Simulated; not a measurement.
# CH2BFSi: results and run times by method

CH2BFSi has 6 atoms, and is taken here as neutral and with spin multiplicity 1. A run at the CCSD(T)/def2-TZVPP level (163 basis functions) needed 20 s, on 2 threads of an Arm Neoverse V2.

Neighbour distances: Si–C 1.69 Å, B–C 1.37 Å, F–H 0.94 Å, B–H 1.18 Å. No bond of normal length joins CHBSi and HF, which come within 1.93 Å. Single points, computed with an electronic-structure code. Settings: def2-TZVPP (163 functions). Each run used 2 threads of an Arm Neoverse V2.
- PBE-D4: 1.1 s; energy −453.13902 hartree
- r²SCAN-D4: 2.4 s; energy −453.35561 hartree
- B3LYP-D4: 1.6 s; energy −453.50593 hartree
- PBE0-D4: 1.6 s; energy −453.16627 hartree, HOMO–LUMO gap 5.42 eV
- ωB97M-V: 5.5 s; energy −453.40184 hartree
- CCSD(T) (8 frozen orbitals): 20 s; energy −452.72029 hartree, correlation energy −0.66031 hartree

At the same numerical settings on the same kind of machine, r²SCAN-D4 took about 2.3 times as long as PBE-D4, ωB97M-V about 5.2 times and CCSD(T) about 19 times.

The CCSD(T) run was launched with `dft run in.yaml --threads 2 --pin off --events-out ev --progress --plain --max-ram 4352MiB`.

Times are wall-clock times, each measured once on a host shared with other jobs, which makes it rough. The times of the program are those of a development build of December 2026. Unless noted, its times include a search for a lower state from other starts. Results belong to these settings; their convergence is not shown here.
